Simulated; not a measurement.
# How long does HSE06 take for Si8O15?

The system is a supercell of composition Si8O15 with a charge of +1 per cell. A run at the HSE06 level (23 atoms, 1×1×1 shifted k mesh) took 11 s, on 8 threads of an Intel Xeon 6975P-C (Granite Rapids), building on an earlier run. Every run below took under a minute.

Cell: 23 atoms, edges of 8.726, 8.726 and 7.186 Å, angles of 65.7°, 65.7° and 48.6°, 15.93 Å³ per atom. Single points with forces, run with an electronic-structure code. Settings: a 1×1×1 shifted k mesh; spin-polarised; total moment held. Each one ran with 8 threads of an Intel Xeon 6975P-C (Granite Rapids).
- LDA (plane waves to 420 eV with PAW (an earlier set)): 1.3 s; gap 0.93 eV, largest force 0.442 eV/Å, net moment 1.00 μB
- PBE (plane waves to 550 eV with PAW (an earlier set)): 1.9 s; gap 1.34 eV, largest force 0.008 eV/Å, net moment 1.00 μB
- r²SCAN (plane waves to 500 eV with PAW (an earlier set)): 3.0 s; gap 2.16 eV, largest force 0.468 eV/Å, net moment 1.00 μB
- HSE06 (plane waves to 420 eV with PAW (an earlier set); started from an earlier run; also populations, field gradients and analysis of states): 11 s; gap 2.69 eV, largest force 0.607 eV/Å, net moment 1.00 μB

No ratio to PBE is drawn for r²SCAN or HSE06, since the runs differ in settings. The gap is 1.76 eV wider with HSE06 than with LDA.

The HSE06 run was launched with `dft run input.yaml --threads 8 --pin off --max-ram 19783MiB --backend cpu --events-out ev --progress --plain --runs-dir out`.

Each time is the wall time of a single run on a shared host, where other jobs can slow it. The times of the program are those of a development build of December 2026. With spin, its times can include a search for a lower state. Gaps lie between the cell's highest filled and lowest empty level on the k mesh. The 1×1×1 mesh is coarse, and a denser one would cost more. Results belong to these settings; their convergence is not shown here.
